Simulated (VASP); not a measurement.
# The cost of calculations on BaBiSb

The system is a crystal of composition BaBiSb. A relaxation of cell and atoms at the r²SCAN level (6 atoms, 6×6×3 k mesh) took 2.0 h in VASP, with 1 MPI rank on an Intel Xeon.

Starting cell: 6 atoms, space group P6_3/mmc, edges of 4.951, 4.951 and 9.888 Å, angles of 90°, 90° and 120°, 34.99 Å³ per atom. Relaxation of cell and atoms, run with VASP 6.6.1. Settings: plane waves to 550 eV with PAW (Ba_sv, Bi_d, Sb); a 6×6×3 k mesh; no spin polarisation. r²SCAN took 2.0 h with 1 MPI rank on an Intel Xeon. Result: relaxed volume 38.60 Å³/atom, no gap.

The time of r²SCAN includes a first relaxation with PBE, which took 28 min.

Another cell: 6 atoms, space group P6_3/mmc, edges of 5.220, 5.220 and 9.607 Å, angles of 90°, 90° and 120°, 37.79 Å³ per atom. Single point with forces and stress, run with VASP 6.6.1. Settings: plane waves to 520 eV with PAW (Ba_sv, Bi_d, Sb); a 4×4×2 k mesh; no spin polarisation. PBE took 2.0 min with 1 MPI rank on an Intel Xeon 6975P-C (Granite Rapids). Result: no gap, pressure 1.4 GPa.

A busy host probably lengthened the run of PBE.

Each step of the r²SCAN run was launched with `mpirun -np 1 vasp_std > vasp.out`.

Times are wall-clock times, each measured once on a host shared with other jobs, which makes it rough. Results belong to these settings; their convergence is not shown here.
